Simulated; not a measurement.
# How long does r²SCAN take for LiBi3O4Cl2?

The system is a crystal of composition LiBi3O4Cl2. A run at the r²SCAN level (10 atoms, 6×6×6 k mesh) needed 2.3 min, on 2 threads of an Intel Xeon at 2.5 GHz (Skylake/Cascade Lake).

Cell: 10 atoms, space group Amm2, edges of 5.514, 5.514 and 6.761 Å, angles of 90°, 114.1° and 90°, 18.77 Å³ per atom. Single points with forces, stress, Bader charges and fields on a grid, computed with an electronic-structure code. Settings: plane waves to 500 eV with PAW; a 6×6×6 k mesh; no spin polarisation. Each one ran with 2 threads of an Intel Xeon at 2.5 GHz (Skylake/Cascade Lake).

| Method | Gap (eV) | Pressure (GPa) | Largest force (eV/Å) | Wall time |
| --- | --- | --- | --- | --- |
| PBE | 2.59 | −0.1 | 0.071 | 2.1 min |
| r²SCAN | 3.03 | −2.9 | 0.524 | 2.3 min |

No ratio is drawn from the two times, since the runs differ in settings. From PBE to r²SCAN the gap goes from 2.59 to 3.03 eV.

The r²SCAN run was launched with `dft run input.yaml --threads 2 --pin off --max-ram 4096MiB --backend cpu --events-out ev --progress --plain --runs-dir out`.

Times are wall-clock times, each measured once on a host shared with other jobs, which makes it rough. The times of the program are those of a development build of December 2026. Gaps are read on the k mesh, which can miss the band edges. The results hold for the settings shown, and need not be converged.
